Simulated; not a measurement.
# The cost of calculations on Si2H4F4

Si2H4F4 has 10 atoms, and is taken here as neutral and with spin multiplicity 1. A geometry optimisation at the B3LYP-D4/def2-SVP level (112 basis functions) took 30 s, on 2 threads of an Intel Xeon Platinum 8375C (Ice Lake).

Neighbour distances at the start: Si–F 1.59 to 1.63 Å, Si–H 1.45 to 1.49 Å. No bond of normal length joins SiF4 and SiH4, which come within 2.19 Å. Geometry optimisation, computed with an electronic-structure code. Settings: def2-SVP (112 functions). B3LYP-D4 took 30 s on 2 threads of an Intel Xeon Platinum 8375C (Ice Lake). Result: energy −980.53972 hartree, dipole 0.05 D.

Neighbour distances at the start: Si–F 1.60 to 1.61 Å, Si–H 1.48 to 1.50 Å. No bond of normal length joins SiF4 and SiH4, which come within 2.13 Å. Geometry optimisation, computed with an electronic-structure code. Settings: def2-SVP (112 functions). PBE-D4 took 11 s on 4 threads of an Arm Neoverse V1. Result: energy −979.80258 hartree, dipole 0.06 D.

The B3LYP-D4 run was launched with `dft run input.yaml --threads 2 --pin off --max-ram 3072MiB --backend cpu --events-out ev --progress --plain --runs-dir out`.

Times are wall-clock times, each measured once on a host shared with other jobs, which makes it rough. The times of the program are those of a development build of December 2026. Unless noted, its times include a search for a lower state from other starts. The results hold for the settings shown, and need not be converged.
